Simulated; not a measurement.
How long does r²SCAN take for MgSi2H5?

MgSi2H5 (SMILES [MgH2-][SiH+][SiH2+]) has 8 atoms, and is taken here with a charge of +1 and with spin multiplicity 1. A run at the r²SCAN-D4/def2-SVP level (79 basis functions) needed 5.1 s, on 1 thread of an Intel Xeon at 2.5 GHz (Skylake/Cascade Lake). Every run below took under ten seconds.

Neighbour distances: Si–Si 2.34 Å, Mg–Si 2.97 Å, Si–H 1.48 to 1.51 Å, Mg–H 1.59 to 1.66 Å. Single points, run with an electronic-structure code. Hardware for each run: 1 thread of an Intel Xeon at 2.5 GHz (Skylake/Cascade Lake).

Method     Basis                    Energy (hartree)  Wall time  Notes
r²SCAN-D4  def2-SVP (79 functions)  −781.30893        5.1 s      no search from other starts
HF         STO-3G (32 functions)    −770.91274        0.80 s

No cost ratio is given, since the runs differ in settings.

The r²SCAN-D4/def2-SVP run was launched with:
    dft run input.yaml --threads 1 --pin off --max-ram 2610MiB --events-out events.jsonl --progress --plain --runs-dir runs

Each time is the wall time of a single run on a shared host, where other jobs can slow it. The program was a development build of December 2026, and later builds may differ in speed. Unless noted, its times include a search for a lower state from other starts. The results hold for the settings shown, and need not be converged.
